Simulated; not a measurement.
# CaF2 at 6 levels of theory: results, times and hardware

The system is a crystal of composition CaF2. A run at the G₀W₀@HSE06 level (6 atoms, 4×4×2 k mesh) took 36 s, on one NVIDIA H100 GPU and 2 threads of an AMD EPYC 7R13 (Zen 3). Every run below took under five minutes.

Cell: 6 atoms, space group Pmc2_1, edges of 3.533, 4.167 and 5.978 Å, angles of 90°, 14.67 Å³ per atom. Single points, run with an electronic-structure code. Settings: no spin polarisation.

| Method | Basis | k mesh | Gap (eV) | Pressure (GPa) | Largest force (eV/Å) | Wall time | Hardware | Notes |
| --- | --- | --- | --- | --- | --- | --- | --- | --- |
| PBE | PAW, 420 eV | 6×4×4 | 6.26 | −0.1 | 0.035 | 6.3 s | 1 thread, Arm Neoverse V2 | also forces and stress |
| r²SCAN | PAW, 500 eV | 6×4×4 | 6.94 | −3.0 | 0.081 | 15 s | 1 thread, Intel Xeon Platinum 8488C (Sapphire Rapids) | also forces and stress |
| HSE06 | PAW, 420 eV | 6×4×4 | 8.42 | −1.8 | 0.088 | 57 s | 1 × NVIDIA H100 + 2 threads, AMD EPYC 7R13 (Zen 3) | also forces, stress, bands on a path and fields on a grid |
| PBE0 | PAW, 420 eV | 6×4×4 | 9.20 | −1.9 | 0.093 | 36 s | 1 × NVIDIA H100 + 2 threads, AMD EPYC 7R13 (Zen 3) | also forces, stress, bands on a path and fields on a grid |
| G₀W₀@HSE06 | PAW, 420 eV | 4×4×2 | 10.62 | – | – | 36 s | 1 × NVIDIA H100 + 2 threads, AMD EPYC 7R13 (Zen 3) | 199 empty bands; screening to 100 eV; contour deformation |
| G₀W₀@PBEsol | PAW, 420 eV | 4×4×2 | 9.92 | – | – | 22 s | 1 × NVIDIA H100 + 2 threads, AMD EPYC 7R13 (Zen 3) | 442 empty bands; screening to 170 eV; contour deformation |

No ratio to PBE is drawn for the higher levels, since the runs differ in hardware and settings. The gap is 2.16 eV wider with HSE06 than with PBE. The 10.62 eV of G₀W₀@HSE06 is a quasiparticle gap; its starting point has 8.42 eV.

The starting cell is the same as above. Relaxations of cell and atoms, computed with an electronic-structure code. Settings: an 8×7×5 k mesh; no spin polarisation. Hardware for each run: 1 thread of an Intel Xeon at 2.3 GHz.

| Method | Basis | Relaxed volume (Å³/atom) | Gap (eV) | Wall time |
| --- | --- | --- | --- | --- |
| PBE | PAW, 420 eV | 14.66 | 6.30 | 31 s |
| r²SCAN | PAW, 500 eV | 14.08 | 7.08 | 1.9 min |

No ratio is drawn from the two times, since the runs differ in settings.

The r²SCAN (relaxation) run was launched with `dft run input.yaml --threads 1 --pin off --max-ram 3584MiB --backend cpu --events-out ev --progress --plain --runs-dir out`.

Each time is the wall time of a single run on a shared host, where other jobs can slow it. Other jobs may have used the GPU too. The program was a development build of December 2026, and later builds may differ in speed. Gaps are read on the k mesh, which can miss the band edges. Results belong to these settings; their convergence is not shown here.
